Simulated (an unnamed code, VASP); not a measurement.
# What HSE06 cost for C6H2O2

The system is a slab of composition C6H2O2. A run at the HSE06 level (10 atoms, 4×4×1 k mesh) needed 4.5 s in the unnamed code, on one NVIDIA GB300 GPU and 8 threads of an Arm Neoverse V2.

Starting cell: 10 atoms, edges of 2.518, 2.518 and 22.005 Å, angles of 90°, 90° and 120°. Relaxation of the atoms, computed with the unnamed code. Further output: fields on a grid. Settings: plane waves to 500 eV with PAW (an earlier set); a 12×12×1 k mesh; no spin polarisation. r²SCAN took 5.0 min on 2 threads of an AMD EPYC 7R43 (Zen 3). Result: gap 3.79 eV.

Another structure of this composition: 10 atoms, edges of 2.513, 2.513 and 20.117 Å, angles of 90°, 90° and 120°. Single point with forces, populations and analysis of states, run with the unnamed code. Settings: plane waves to 420 eV with PAW; a 4×4×1 k mesh; no spin polarisation. HSE06 took 4.5 s on one NVIDIA GB300 GPU and 8 threads of an Arm Neoverse V2. Result: gap 4.59 eV, largest force 0.894 eV/Å.

The forces show that the atoms are well away from equilibrium.

Another structure of this composition, at the start: 10 atoms, edges of 2.526, 2.526 and 22.020 Å, angles of 90°, 90° and 120°. Relaxation of the atoms, run with VASP 6.6.1. Settings: plane waves to 520 eV with PAW (C, H, O); a 12×12×1 k mesh; no spin polarisation; PBE. Result: gap 3.27 eV.

The r²SCAN run was launched with `dft run input.yaml --threads 2 --pin off --max-ram 5120MiB --backend cpu --events-out ev --progress --plain --runs-dir out`.

Each time is the wall time of a single run on a host shared with other jobs, which makes it rough. Other jobs may have used the GPU too. The unnamed code was a development build of December 2026, and later builds may differ in speed. Gaps lie between the cell's highest filled and lowest empty level on the k mesh. The 4×4×1 mesh is coarse, and a denser one would cost more. The results hold for the settings shown, and need not be converged.
